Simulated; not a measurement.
# NaSi54: results and run times by method

The system is a supercell of composition NaSi54 with a charge of +1 per cell. A run at the HSE06 level (55 atoms, 1×1×1 shifted k mesh) needed 16 s, on one NVIDIA H100 GPU and 4 threads of an AMD EPYC 7R13 (Zen 3). Every run below took under a minute.

Cell: 55 atoms, edges of 11.603 Å, angles of 60°, 20.08 Å³ per atom. Single points with forces, computed with an electronic-structure code. Settings: no spin polarisation. Each run used one NVIDIA H100 GPU and 4 threads of an AMD EPYC 7R13 (Zen 3).
- PBE (plane waves to 420 eV with PAW (an earlier set); 2×2×2 shifted mesh): 1.8 s; gap 0.95 eV, largest force 0.108 eV/Å
- r²SCAN (plane waves to 500 eV with PAW (an earlier set); 1×1×1 shifted mesh): 4.8 s; gap 1.24 eV, largest force 0.056 eV/Å
- HSE06 (plane waves to 420 eV with PAW (an earlier set); 1×1×1 shifted mesh): 16 s; largest force 0.091 eV/Å

No ratio to PBE is drawn for r²SCAN or HSE06, since the runs differ in settings. At one k point in this cell, the results of HSE06 may be off.

Each time is the wall time of a single run on a host shared with other jobs, which makes it rough. Other jobs may have used the GPU too. The program was a development build of December 2026, and later builds may differ in speed. Gaps lie between the cell's highest filled and lowest empty level on the k mesh. Results belong to these settings; their convergence is not shown here.
